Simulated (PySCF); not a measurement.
# Timings for C2H2F3P: ωB97X-D and PBE0

C2H2F3P (SMILES C=PC(F)(F)F) has 8 atoms, and is taken here as neutral and with spin multiplicity 1. An NMR calculation at the PBE0/pcSseg-1 level (119 basis functions) finished in 10 s in PySCF, on 1 thread of an Intel Xeon Platinum 8488C (Sapphire Rapids). Every run below took under a minute.

Neighbour distances: C–P 1.69 to 1.88 Å, C–F 1.27 to 1.46 Å, C–H 1.17 to 1.18 Å. TDDFT calculation with polarisability and fields on a grid, run with PySCF 2.14.0 (with in-house routines). Settings: def2-SVPD (149 functions); density fitting. ωB97X-D (5 singlets and 2 triplets) took 15 s on 1 thread of an Intel Xeon Platinum 8488C (Sapphire Rapids). Result: lowest singlet excitation 4.74 eV, HOMO–LUMO gap 9.20 eV.

The geometry is the same as above. NMR calculation with field gradients and fields on a grid, computed with PySCF 2.14.0 (with in-house routines). Settings: pcSseg-1 (119 functions); density fitting. PBE0 took 10 s on 1 thread of an Intel Xeon Platinum 8488C (Sapphire Rapids). Result: mean C shielding 8.2 ppm, mean H shielding 20.85 ppm, HOMO–LUMO gap 5.61 eV.

Times are wall-clock times, each measured once on a host shared with other jobs, which makes it rough. The results hold for the settings shown, and need not be converged.
